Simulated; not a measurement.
The cost of calculations on C2HF3Si

C2HF3Si (SMILES FC1=C[Si]1(F)F) has 7 atoms, and is taken here as neutral and with spin multiplicity 1. A run at the CCSD(T)/def2-SVP level (93 basis functions) finished in 6.6 s, on 2 threads of an Arm Neoverse V1. Every run below took under ten seconds.

Neighbour distances include: Si–F 1.61 Å, Si–C 1.77 to 1.79 Å, C–F 1.31 Å, C–C 1.36 Å. Single points, run with an electronic-structure code. Each one ran with 2 threads of an Arm Neoverse V1.

Method   Basis                       Energy (hartree)  Correlation energy (hartree)  Wall time  Notes
MP2      def2-TZVPP (211 functions)  −664.95576        −1.15492                      3.9 s      10 frozen orbitals
CCSD(T)  def2-SVP (93 functions)     −664.14521        −0.93270                      6.6 s      10 frozen orbitals

No cost ratio is given, since the runs differ in settings.

Another geometry was used too. Neighbour distances include: Si–F 1.59 Å, Si–C 1.84 to 1.85 Å, C–F 1.33 Å, C–C 1.35 Å. Single point, run with an electronic-structure code. Settings: def2-SVP (93 functions); no search from other starts. r²SCAN-D4 took 1.6 s on 2 threads of an Arm Neoverse V1. Result: energy −665.29526 hartree, HOMO–LUMO gap 6.17 eV.

The CCSD(T)/def2-SVP run was launched with:
    dft run input.yaml --threads 2 --pin off --max-ram 5220MiB --events-out events.jsonl --progress --plain --runs-dir runs

Times are wall-clock times, each measured once on a host shared with other jobs, which makes it rough. The times of the program are those of a development build of December 2026. Unless noted, its times include a search for a lower state from other starts. The results hold for the settings shown, and need not be converged.
